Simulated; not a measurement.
# What r²SCAN and PBE0 cost for C3H2BrNO

C3H2BrNO (SMILES Brc1cocn1) has 8 atoms, and is taken here as neutral and with spin multiplicity 3, which need not be its ground state. A run at the PBE0/def2-SVPD level (160 basis functions) finished in 6.9 s, on 2 threads of an Intel Xeon 6975P-C (Granite Rapids). Every run below took under ten seconds.

Neighbour distances include: C–Br 1.87 Å, C–O 1.36 to 1.37 Å, C–N 1.30 to 1.38 Å, C–C 1.38 Å. Single point, run with an electronic-structure code. Settings: def2-SVPD (160 functions); unrestricted. PBE0 took 6.9 s on 2 threads of an Intel Xeon 6975P-C (Granite Rapids). Result: energy −2818.43520 hartree.

Another geometry was used too. Neighbour distances include: C–Br 1.86 Å, C–O 1.34 to 1.35 Å, C–N 1.29 to 1.36 Å, C–C 1.36 Å. Single point, computed with an electronic-structure code. Settings: def2-SVP (112 functions); unrestricted; no search from other starts. r²SCAN-D4 took 2.2 s on 2 threads of an Intel Xeon 6975P-C (Granite Rapids). Result: energy −2818.84471 hartree.

The PBE0/def2-SVPD run was launched with `dft run input.yaml --threads 2 --pin off --max-ram 5220MiB --events-out events.jsonl --progress --plain --runs-dir runs`.

Times are wall-clock times, each measured once on a host shared with other jobs, which makes it rough. The program was a development build of December 2026, and later builds may differ in speed. Unless noted, its times include a search for a lower state from other starts. The results hold for the settings shown, and need not be converged.
